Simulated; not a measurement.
# How long does CCSD(T) take for C2H6K?

C2H6K has 9 atoms, and is taken here with a charge of +1 and with spin multiplicity 1. A run at the CCSD(T)/def2-TZVPPD level (212 basis functions) needed 25 s, on 2 threads of an Intel Xeon 6975P-C (Granite Rapids).

Neighbour distances: K–C 3.41 Å, C–C 1.52 Å, C–H 1.09 to 1.10 Å. Single points, computed with an electronic-structure code. Settings: def2-TZVPPD (212 functions). Each run used 2 threads of an Intel Xeon 6975P-C (Granite Rapids).

| Method | Energy (hartree) | Correlation energy (hartree) | HOMO–LUMO gap (eV) | Wall time | Notes |
| --- | --- | --- | --- | --- | --- |
| PBE-D4 | −679.27243 | – | – | 1.7 s |  |
| r²SCAN-D4 | −679.52344 | – | – | 2.9 s |  |
| B3LYP-D4 | −679.63974 | – | – | 2.1 s |  |
| PBE0-D4 | −679.34112 | – | 8.25 | 1.9 s |  |
| ωB97M-V | −679.52702 | – | – | 6.5 s |  |
| CCSD(T) | −678.85519 | −0.58185 | – | 25 s | 7 frozen orbitals |

With matching settings and hardware, r²SCAN-D4 took about 1.8 times as long as PBE-D4, ωB97M-V about 3.9 times and CCSD(T) about 15 times.

The CCSD(T) run was launched with `dft run in.yaml --threads 2 --pin off --events-out ev --progress --plain --max-ram 5222MiB`.

Times are wall-clock times, each measured once on a shared host, where other jobs can slow it. The program was a development build of December 2026, and later builds may differ in speed. Unless noted, its times include a search for a lower state from other starts. The results hold for the settings shown, and need not be converged.
